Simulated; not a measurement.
# The cost of calculations on B14SnP16

The system is a supercell of composition B14SnP16 with a charge of −2 per cell. A run at the HSE06 level (31 atoms, 1×1×1 shifted k mesh) finished in 16 s, on 8 threads of an Arm Neoverse V1. Every run below took under a minute.

Cell: 31 atoms, edges of 7.878 Å, angles of 109.5°, 12.14 Å³ per atom. Single points with forces, computed with an electronic-structure code. Settings: no spin polarisation. Each one ran with 8 threads of an Arm Neoverse V1.
- LDA (plane waves to 420 eV with PAW (an earlier set); 1×1×1 shifted mesh): 1.7 s; gap 0.46 eV, largest force 0.131 eV/Å
- PBE (plane waves to 420 eV with PAW (an earlier set); 2×2×2 shifted mesh): 3.8 s; gap 0.17 eV, largest force 0.282 eV/Å
- r²SCAN (plane waves to 500 eV with PAW (an earlier set); 1×1×1 shifted mesh): 3.0 s; gap 0.70 eV, largest force 0.388 eV/Å
- HSE06 (plane waves to 420 eV with PAW (an earlier set); 1×1×1 shifted mesh): 16 s; largest force 0.313 eV/Å

On like hardware and at like settings, HSE06 took about 9.4 times as long as LDA. No ratio to LDA is drawn for r²SCAN, since the runs differ in settings. At one k point in this cell, the results of HSE06 may be off.

The HSE06 run was launched with `dft run input.yaml --threads 8 --pin off --max-ram 19783MiB --backend cpu --events-out ev --progress --plain --runs-dir out`.

Times are wall-clock times, each measured once on a shared host, where other jobs can slow it. The program was a development build of December 2026, and later builds may differ in speed. Gaps lie between the cell's highest filled and lowest empty level on the k mesh. The 1×1×1 mesh is coarse, and a denser one would cost more. The results hold for the settings shown, and need not be converged.
